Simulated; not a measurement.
# The cost of calculations on La2CuSn4

The system is a crystal of composition La2CuSn4. A relaxation of cell and atoms at the r²SCAN level (7 atoms, 8×8×8 k mesh) needed 5.1 min, on 8 threads of an Arm Neoverse V2.

Starting cell: 7 atoms, space group Amm2, edges of 4.587, 9.222 and 9.222 Å, angles of 29.3°, 90° and 90°, 27.29 Å³ per atom. Relaxations of cell and atoms, run with an electronic-structure code. Settings: an 8×8×8 k mesh; no spin polarisation.

| Method | Basis | Relaxed volume (Å³/atom) | Gap (eV) | Wall time | Hardware | Notes |
| --- | --- | --- | --- | --- | --- | --- |
| PBE | PAW, 420 eV | 27.11 | none | 3.2 min | 8 threads, Arm Neoverse V1 | also fields on a grid |
| PBEsol | PAW, 420 eV | 25.78 | none | 3.2 min | 8 threads, Arm Neoverse V1 | also fields on a grid |
| r²SCAN | PAW, 500 eV | 26.89 | none | 5.1 min | 8 threads, Arm Neoverse V2 |  |

No ratio to PBE is drawn for r²SCAN, since the runs differ in hardware and settings.

The r²SCAN run was launched with `dft run input.yaml --threads 8 --pin off --max-ram 14336MiB --backend cpu --events-out ev --progress --plain --runs-dir out`.

Each time is the wall time of a single run on a host shared with other jobs, which makes it rough. The program was a development build of December 2026, and later builds may differ in speed. Results belong to these settings; their convergence is not shown here.
